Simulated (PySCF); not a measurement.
The cost of calculations on RaH10O5

RaH10O5 has 16 atoms, and is taken here with a charge of +2 and with spin multiplicity 1. A run at the r²SCAN level (160 basis functions) finished in 13 s in PySCF, on 4 threads of an AMD EPYC 7R43 (Zen 3), building on an earlier run. Every run below took under a minute.

Neighbour distances: Ra–O 2.78 to 2.80 Å, O–H 0.97 Å. Single points with forces, computed with PySCF 2.14.0. Settings: Ra CRENBL with ECP78, O def2-SVP, H def2-SVP (160 functions); density fitting; started from an earlier run. Hardware for each run: 4 threads of an AMD EPYC 7R43 (Zen 3).

Method  Energy (hartree)  HOMO–LUMO gap (eV)  Wall time
PBE     −405.18120        6.52                8.6 s
revPBE  −405.49331        6.52                8.3 s
TPSS    −405.61098        6.88                15 s
r²SCAN  −405.40599        7.75                13 s

No ratio to PBE is drawn for TPSS or r²SCAN, because of a start from an earlier run.

The r²SCAN run was launched with:
    OMP_NUM_THREADS=4 python run.py

Each time is the wall time of a single run on a host shared with other jobs, which makes it rough. Results belong to these settings; their convergence is not shown here.
